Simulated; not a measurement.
# What HF and r²SCAN cost for CH4AlF2Si

CH4AlF2Si has 9 atoms, and is taken here as neutral and with spin multiplicity 2. A run at the r²SCAN-D4/def2-SVP level (98 basis functions) needed 3.3 s, on 2 threads of an Intel Xeon Platinum 8259CL (Cascade Lake). Every run below took under ten seconds.

Neighbour distances include: Al–Si 2.51 Å, Al–F 1.65 to 1.66 Å, Si–C 1.91 Å, Al–C 2.02 Å. Single points, run with an electronic-structure code. Settings: unrestricted. Hardware for each run: 2 threads of an Intel Xeon Platinum 8259CL (Cascade Lake).

| Method | Basis | Energy (hartree) | Wall time | Notes |
| --- | --- | --- | --- | --- |
| r²SCAN-D4 | def2-SVP (98 functions) | −771.70961 | 3.3 s | no search from other starts |
| HF | STO-3G (37 functions) | −760.44633 | 0.34 s |  |

No ratio is drawn from the two times, since the runs differ in settings.

The r²SCAN-D4/def2-SVP run was launched with `dft run input.yaml --threads 2 --pin off --max-ram 4350MiB --events-out events.jsonl --progress --plain --runs-dir runs`.

Times are wall-clock times, each measured once on a shared host, where other jobs can slow it. The program was a development build of December 2026, and later builds may differ in speed. Unless noted, its times include a search for a lower state from other starts. The results hold for the settings shown, and need not be converged.
